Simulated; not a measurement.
# Ru7H at 3 levels of theory: results, times and hardware

The system is a slab of composition Ru7H. A relaxation of the atoms at the r²SCAN level (8 atoms, 16×16×1 k mesh) finished in 60 s, on 8 threads of an Arm Neoverse V1.

Starting cell: 8 atoms, edges of 2.706, 2.706 and 30.246 Å, angles of 90°, 90° and 60°. Relaxations of the atoms, computed with an electronic-structure code. Further output: fields on a grid and field gradients. Settings: a 16×16×1 k mesh; no spin polarisation.

| Method | Basis | Gap (eV) | Wall time | Hardware | Notes |
| --- | --- | --- | --- | --- | --- |
| LDA | PAW, 420 eV | none | 15 s | 8 threads, Intel Xeon Platinum 8488C (Sapphire Rapids) |  |
| PBE | PAW, 420 eV | none | 28 s | 8 threads, Arm Neoverse V1 | also DOS |
| r²SCAN | PAW, 500 eV | none | 60 s | 8 threads, Arm Neoverse V1 |  |

No ratio to PBE is drawn for r²SCAN, since the runs differ in settings.

The r²SCAN run was launched with `dft run input.yaml --threads 8 --pin off --max-ram 20480MiB --backend cpu --events-out ev --progress --plain --runs-dir out`.

Times are wall-clock times, each measured once on a host shared with other jobs, which makes it rough. The program was a development build of December 2026, and later builds may differ in speed. The results hold for the settings shown, and need not be converged.
